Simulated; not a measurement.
Timings for C6H16O4Ti: LDA, CCSD(T) and more

C6H16O4Ti (SMILES CC[O][Ti]([OH])([O]CC)[O]CC) has 27 atoms, and is taken here as neutral and with spin multiplicity 1. A run at the CCSD(T)/def2-TZVPP level (598 basis functions) needed 1.7 min, on one NVIDIA H100 GPU and 11 threads of an AMD EPYC 7R13 (Zen 3).

Neighbour distances include: Ti–O 1.78 to 1.82 Å, C–O 1.39 to 1.40 Å, C–C 1.51 Å, O–H 0.96 Å. Single points, run with an electronic-structure code. Hardware for each run: one NVIDIA H100 GPU and 11 threads of an AMD EPYC 7R13 (Zen 3).

Method     Basis                        Energy (hartree)  Correlation energy (hartree)  HOMO–LUMO gap (eV)  Dipole (D)  Wall time  Notes
LDA        def2-TZVPP (598 functions)   −1382.67043       –                             4.48                –           2.0 s
BLYP-D4    def2-TZVPP (598 functions)   −1388.98420       –                             4.52                –           2.2 s
B97M-V     def2-TZVPP (598 functions)   −1388.78357       –                             5.00                –           3.8 s
r²SCAN-D4  def2-TZVPP (598 functions)   −1388.77167       –                             4.93                1.08        2.8 s      also forces
HSE06-D4   def2-TZVPP (598 functions)   −1388.23475       –                             6.20                –           2.7 s
PBE0-D4    def2-TZVPP (598 functions)   −1388.27258       –                             6.98                –           2.7 s
ωB97X-V    def2-TZVPP (598 functions)   −1388.77815       –                             11.61               –           3.0 s
PBE-QIDH   def2-TZVPP (598 functions)   −1388.06733       –                             –                   –           3.5 s      15 frozen orbitals
MP2        def2-QZVPP (1143 functions)  −1387.46024       −2.61904                      –                   –           6.5 s      15 frozen orbitals
RPA@PBE    def2-TZVPP (598 functions)   −1388.51286       −3.89961                      –                   –           6.5 s      15 frozen orbitals
CCSD(T)    def2-TZVPP (598 functions)   −1387.41741       −2.61647                      –                   –           1.7 min    15 frozen orbitals

No ratio to LDA/def2-TZVPP is drawn for the higher levels, because of different settings or a GPU on a shared host.

The CCSD(T)/def2-TZVPP run was launched with:
    dft run in.yaml --threads 11 --pin off --events-out ev --progress --plain --max-ram 120832MiB --backend cuda --devices 0, --max-vram 75GiB

Each time is the wall time of a single run on a shared host, where other jobs can slow it. The program was a development build of December 2026, and later builds may differ in speed. Unless noted, its times include a search for a lower state from other starts. The results hold for the settings shown, and need not be converged.
